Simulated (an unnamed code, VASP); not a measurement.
# Ti2GeN4: PBEsol and r²SCAN

The system is a crystal of composition Ti2GeN4. A relaxation of cell and atoms at the r²SCAN+rVV10 level (7 atoms, 6×6×8 k mesh) finished in 72 s in the unnamed code, on 4 threads of an Arm Neoverse V2.

Starting cell: 7 atoms, space group C2/m, edges of 5.536, 5.536 and 3.000 Å, angles of 95.5°, 95.5° and 54.7°, 10.66 Å³ per atom. Relaxation of cell and atoms, computed with the unnamed code. Further output: fields on a grid. Settings: plane waves to 500 eV with PAW; a 6×6×8 k mesh; no spin polarisation. r²SCAN+rVV10 took 72 s on 4 threads of an Arm Neoverse V2. Result: relaxed volume 10.65 Å³/atom, no gap.

Starting cell: 7 atoms, space group C2/m, edges of 4.983, 4.983 and 3.810 Å, angles of 90.9°, 90.9° and 64.2°, 12.17 Å³ per atom. Relaxation of cell and atoms, computed with VASP 6.6.1. Settings: plane waves to 600 eV with PAW (Ge_d, N, Ti_sv); a 6×6×6 k mesh; no spin polarisation; PBEsol. Result: relaxed volume 10.64 Å³/atom, no gap.

The r²SCAN+rVV10 run was launched with `dft run input.yaml --threads 4 --pin off --max-ram 4608MiB --backend cpu --events-out ev --progress --plain --runs-dir out`.

Times are wall-clock times, each measured once on a host shared with other jobs, which makes it rough. The times of the unnamed code are those of a development build of December 2026. The results hold for the settings shown, and need not be converged.
